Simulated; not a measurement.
# C4H7ClGe: results and run times by method

C4H7ClGe (SMILES [Cl][GeH2][C]12CC1C2) has 13 atoms, and is taken here as neutral and with spin multiplicity 1. A run at the r²SCAN-D4/def2-SVP level (141 basis functions) finished in 2.5 s, on 4 threads of an Arm Neoverse V1. Every run below took under ten seconds.

Neighbour distances include: Ge–Cl 2.10 Å, Ge–C 1.93 Å, C–C 1.49 to 1.51 Å, Ge–H 1.51 Å. Single points, computed with an electronic-structure code. Each run used 4 threads of an Arm Neoverse V1.

| Method | Basis | Energy (hartree) | Wall time | Notes |
| --- | --- | --- | --- | --- |
| r²SCAN-D4 | def2-SVP (141 functions) | −2693.15802 | 2.5 s | no search from other starts |
| HF | STO-3G (54 functions) | −2660.01695 | 0.26 s |  |

No cost ratio is given, since the runs differ in settings.

The r²SCAN-D4/def2-SVP run was launched with `dft run input.yaml --threads 4 --pin off --max-ram 7830MiB --events-out events.jsonl --progress --plain --runs-dir runs`.

Each time is the wall time of a single run on a shared host, where other jobs can slow it. The times of the program are those of a development build of December 2026. Unless noted, its times include a search for a lower state from other starts. The results hold for the settings shown, and need not be converged.
